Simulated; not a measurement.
# The cost of calculations on TaH2O3F

TaH2O3F has 7 atoms, and is taken here with a charge of +1 and with spin multiplicity 2. A run at the HSE06/def2-TZVPP level (208 basis functions) needed 97 s, on 4 threads of an AMD EPYC. Every run below took under five minutes.

Neighbour distances: Ta–F 1.88 Å, Ta–O 1.72 to 1.90 Å, O–H 0.96 Å. Single points with forces, computed with an electronic-structure code. Settings: def2-TZVPP (208 functions); unrestricted; core potential. Each run used 4 threads of an AMD EPYC.

| Method | Energy (hartree) | Wall time |
| --- | --- | --- |
| SVWN5 | −381.41838 | 23 s |
| HSE06 | −383.37377 | 97 s |

No cost ratio is given, since the runs differ in settings.

The HSE06 run was launched with `dft run in.yaml --threads 4 --pin off --events-out ev --progress --plain --max-ram 10444MiB`.

Each time is the wall time of a single run on a shared host, where other jobs can slow it. The times of the program are those of a development build of December 2026. Unless noted, its times include a search for a lower state from other starts. The results hold for the settings shown, and need not be converged.
